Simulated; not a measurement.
How long does HSE06 take for Mg32BeS32?

The system is a supercell of composition Mg32BeS32 with a charge of +1 per cell. A run at the HSE06 level (65 atoms, 1×1×1 shifted k mesh) took 46 s, on one NVIDIA GB300 GPU and 8 threads of an Arm Neoverse V2. Every run below took under a minute.

Cell: 65 atoms, edges of 10.364 Å, angles of 90°, 17.13 Å³ per atom. Single points with forces, populations and analysis of states, computed with an electronic-structure code. Settings: a 1×1×1 shifted k mesh; spin-polarised; symmetry off. Hardware for each run: one NVIDIA GB300 GPU and 8 threads of an Arm Neoverse V2.

Method  Basis        Gap (eV)  Largest force (eV/Å)  Net moment (μB)  Wall time
r²SCAN  PAW, 500 eV  0.30      0.389                 1.00             11 s
HSE06   PAW, 420 eV  –         0.222                 –                46 s

No ratio is drawn from the two times, since the runs differ in settings. At one k point in this cell, the results of HSE06 may be off.

The HSE06 run was launched with:
    dft run in.yaml --threads 8 --pin off --max-ram 118750MiB --runs-dir r --events-out ev --progress --plain --backend cuda --devices 0,

Each time is the wall time of a single run on a host shared with other jobs, which makes it rough. Other jobs may have used the GPU too. The program was a development build of December 2026, and later builds may differ in speed. With spin, its times can include a search for a lower state. Gaps lie between the cell's highest filled and lowest empty level on the k mesh. The results hold for the settings shown, and need not be converged.
